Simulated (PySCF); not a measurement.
What mPW1PW91 and PBE0 cost for C5H10B2Cl2

C5H10B2Cl2 (SMILES ClB(Cl)C1CBCCC1) has 19 atoms, and is taken here as neutral and with spin multiplicity 1. An NMR calculation at the PBE0/pcSseg-1 level (217 basis functions) finished in 31 s in PySCF, on 1 thread of an Intel Xeon 6975P-C (Granite Rapids).

Neighbour distances include: B–Cl 1.75 to 1.76 Å, C–C 1.53 to 1.55 Å, B–C 1.57 Å, C–H 1.10 to 1.11 Å. NMR calculations, computed with PySCF 2.14.0 (with in-house routines). Settings: pcSseg-1 (217 functions); density fitting. Each one ran with 1 thread of an Intel Xeon 6975P-C (Granite Rapids).

Method    Mean C shielding (ppm)  Mean H shielding (ppm)  HOMO–LUMO gap (eV)  Wall time  Notes
PBE0      153.0                   29.08                   6.75                31 s       also field gradients
mPW1PW91  152.3                   29.16                   6.79                30 s

No cost ratio is given, since the runs differ in settings.

Times are wall-clock times, each measured once on a shared host, where other jobs can slow it. The results hold for the settings shown, and need not be converged.
